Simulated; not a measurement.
# Al7H5: results and run times by method

Al7H5 has 12 atoms, and is taken here with a charge of −1 and with spin multiplicity 2. A run at the MP2/def2-SVPD level (208 basis functions) took 8.5 s, on 4 threads of an Arm Neoverse V2, building on an earlier run. Every run below took under five minutes.

Neighbour distances: Al–Al 2.50 to 2.82 Å, Al–H 1.61 to 1.62 Å. Single points, run with an electronic-structure code. Settings: unrestricted; no search from other starts. Hardware for each run: 4 threads of an Arm Neoverse V2.
- PBE-D4 (def2-TZVPD, 346 functions; started from an earlier run): 21 s; energy −1699.26029 hartree
- r²SCAN-D4 (def2-TZVPD, 346 functions; started from an earlier run): 45 s; energy −1700.00744 hartree
- HF (STO-3G, 68 functions): 0.85 s; energy −1675.51084 hartree
- PBE0-D4 (def2-TZVPD, 346 functions; started from an earlier run): 49 s; energy −1699.40955 hartree
- r²SCAN0-D4 (def2-TZVPD, 346 functions; started from an earlier run): 80 s; energy −1699.96891 hartree
- MP2 (def2-SVPD, 208 functions; 35 frozen orbitals; started from an earlier run): 8.5 s; energy −1696.33400 hartree, correlation energy −0.51721 hartree

No ratio to PBE-D4/def2-TZVPD is drawn for the higher levels, because of different settings or a start from an earlier run. The highest filled level lies above zero in at least one run, where the extra charge is then held only by the finite basis. ⟨S²⟩ of the unrestricted determinant reaches 1.00, against 0.75 for a pure spin state.

The MP2/def2-SVPD run was launched with `dft run in.yaml --threads 4 --pin off --events-out ev --progress --plain --max-ram 6963MiB`.

Times are wall-clock times, each measured once on a shared host, where other jobs can slow it. The program was a development build of December 2026, and later builds may differ in speed. Results belong to these settings; their convergence is not shown here.
